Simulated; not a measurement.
# What HF and r²SCAN cost for C2FS

C2FS (SMILES F[S]1[C][C]1) has 4 atoms, and is taken here as neutral and with spin multiplicity 2. A run at the r²SCAN-D4/def2-SVP level (60 basis functions) took 4.8 s, on 1 thread of an Intel Xeon at 2.5 GHz (Skylake/Cascade Lake). Every run below took under ten seconds.

Neighbour distances: S–F 1.67 Å, C–S 1.75 to 1.88 Å, C–C 1.30 Å. Single points, run with an electronic-structure code. Settings: unrestricted. Hardware for each run: 1 thread of an Intel Xeon at 2.5 GHz (Skylake/Cascade Lake).

| Method | Basis | Energy (hartree) | Wall time | Notes |
| --- | --- | --- | --- | --- |
| r²SCAN-D4 | def2-SVP (60 functions) | −573.62882 | 4.8 s | no search from other starts |
| HF | STO-3G (24 functions) | −565.73112 | 1.7 s |  |

No ratio is drawn from the two times, since the runs differ in settings. ⟨S²⟩ of the unrestricted determinant reaches 0.95, against 0.75 for a pure spin state.

The r²SCAN-D4/def2-SVP run was launched with `dft run input.yaml --threads 1 --pin off --max-ram 2610MiB --events-out events.jsonl --progress --plain --runs-dir runs`.

Each time is the wall time of a single run on a host shared with other jobs, which makes it rough. The program was a development build of December 2026, and later builds may differ in speed. Unless noted, its times include a search for a lower state from other starts. Results belong to these settings; their convergence is not shown here.
